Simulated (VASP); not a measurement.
# What LDA and r²SCAN cost for AcN

The system is a crystal of composition AcN. A run at the r²SCAN level (2 atoms, 10×10×10 k mesh) took 4.2 min in VASP, with 1 MPI rank on an AMD EPYC (Zen 5). Every run below took under five minutes.

Cell: 2 atoms, space group P-6m2, edges of 3.708, 3.708 and 3.380 Å, angles of 90°, 90° and 120°, 20.12 Å³ per atom. Single points with forces and stress, run with VASP 6.6.1. Settings: a 10×10×10 k mesh; no spin polarisation. Each run used 1 MPI rank on an AMD EPYC (Zen 5).
- LDA (plane waves to 600 eV with PAW (Ac, N)): 43 s; no gap, pressure −6.3 GPa
- PBEsol (plane waves to 600 eV with PAW (Ac, N)): 47 s; no gap, pressure −4.1 GPa
- r²SCAN (plane waves to 800 eV with PAW (Ac, N)): 4.2 min; no gap, pressure −0.6 GPa

No ratio to LDA is drawn for r²SCAN, since the runs differ in settings. The time of r²SCAN includes a first step with PBE, which took 59 s.

Each step of the r²SCAN run was launched with `mpirun -np 1 vasp_std > vasp.out`.

Each time is the wall time of a single run on a shared host, where other jobs can slow it. Results belong to these settings; their convergence is not shown here.
